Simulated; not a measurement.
# What r²SCAN and CCSD(T) cost for C5H6OS

C5H6OS (SMILES OC1=CCC(S)=C1) has 13 atoms, and is taken here as neutral and with spin multiplicity 1. A run at the CCSD(T)/def2-SVP level (132 basis functions) finished in 48 s, on 2 threads of an Arm Neoverse V1.

Neighbour distances include: C–S 1.76 Å, C–O 1.35 Å, C–C 1.35 to 1.51 Å, S–H 1.35 Å. Single points, run with an electronic-structure code. Hardware for each run: 2 threads of an Arm Neoverse V1.
- MP2 (def2-TZVPP, 312 functions; 11 frozen orbitals): 20 s; energy −666.50747 hartree, correlation energy −1.21110 hartree
- CCSD(T) (def2-SVP, 132 functions; 11 frozen orbitals): 48 s; energy −665.91893 hartree, correlation energy −1.06594 hartree

No cost ratio is given, since the runs differ in settings.

Another geometry was used too. Neighbour distances include: C–S 1.75 Å, C–O 1.36 Å, C–C 1.34 to 1.49 Å, S–H 1.33 Å. Single point, computed with an electronic-structure code. Settings: def2-SVP (132 functions); no search from other starts. r²SCAN-D4 took 4.2 s on 2 threads of an Arm Neoverse V1. Result: energy −667.01793 hartree, HOMO–LUMO gap 3.48 eV.

The CCSD(T)/def2-SVP run was launched with `dft run input.yaml --threads 2 --pin off --max-ram 5220MiB --events-out events.jsonl --progress --plain --runs-dir runs`.

Times are wall-clock times, each measured once on a shared host, where other jobs can slow it. The program was a development build of December 2026, and later builds may differ in speed. Unless noted, its times include a search for a lower state from other starts. The results hold for the settings shown, and need not be converged.
